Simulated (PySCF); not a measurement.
What PBE and CAM-B3LYP cost for Tb2S3

Tb2S3 has 5 atoms, and is taken here as neutral and with spin multiplicity 1. A run at the CAM-B3LYP level (120 basis functions) needed 13 s in PySCF, on 2 threads of an Arm Neoverse V2, building on an earlier run. Every run below took under a minute.

Neighbour distances: Tb–Tb 3.10 Å, Tb–S 2.58 Å. Single points with forces, computed with PySCF 2.14.0. Settings: Tb lcecp-1-SVP with ECP54, S def2-SVP (120 functions); density fitting; 8 f electrons in the core, outside the multiplicity; started from an earlier run. Each run used 2 threads of an Arm Neoverse V2.

Method     Energy (hartree)  HOMO–LUMO gap (eV)  Wall time
PBE        −1266.98381       1.67                9.7 s
r²SCAN     −1267.43275       2.05                12 s
CAM-B3LYP  −1267.40153       4.86                13 s
TPSSh      −1267.52046       2.44                12 s

No ratio to PBE is drawn for r²SCAN, CAM-B3LYP or TPSSh, because of a start from an earlier run.

The CAM-B3LYP run was launched with:
    OMP_NUM_THREADS=2 python run.py

Each time is the wall time of a single run on a host shared with other jobs, which makes it rough. The results hold for the settings shown, and need not be converged.
